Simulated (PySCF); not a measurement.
# What B97-D and B3LYP cost for C4H3BF2O

C4H3BF2O (SMILES O=CC#CCB(F)F) has 11 atoms, and is taken here as neutral and with spin multiplicity 1. An NMR calculation at the B3LYP/pcSseg-1 level (151 basis functions) finished in 16 s in PySCF, on 1 thread of an Arm Neoverse V1. Every run below took under a minute.

Neighbour distances include: C–O 1.20 Å, B–F 1.31 to 1.32 Å, C–C 1.22 to 1.45 Å, B–C 1.58 Å. NMR calculations, computed with PySCF 2.14.0 (with in-house routines). Settings: pcSseg-1 (151 functions); density fitting. Each run used 1 thread of an Arm Neoverse V1.

| Method | Mean C shielding (ppm) | Mean H shielding (ppm) | HOMO–LUMO gap (eV) | Wall time |
| --- | --- | --- | --- | --- |
| B97-D | 92.2 | 26.86 | 3.38 | 20 s |
| BLYP | 85.7 | 26.80 | 3.30 | 19 s |
| B3LYP | 88.9 | 26.93 | 5.48 | 16 s |
| BHandHLYP | 93.5 | 27.11 | 8.59 | 15 s |
| PBE0 | 93.4 | 26.79 | 5.98 | 15 s |

At the same numerical settings on the same kind of machine, PBE0 took about 0.75 times as long as B97-D. A ratio under one can come from fewer iterations or a quieter host.

Each time is the wall time of a single run on a host shared with other jobs, which makes it rough. The results hold for the settings shown, and need not be converged.
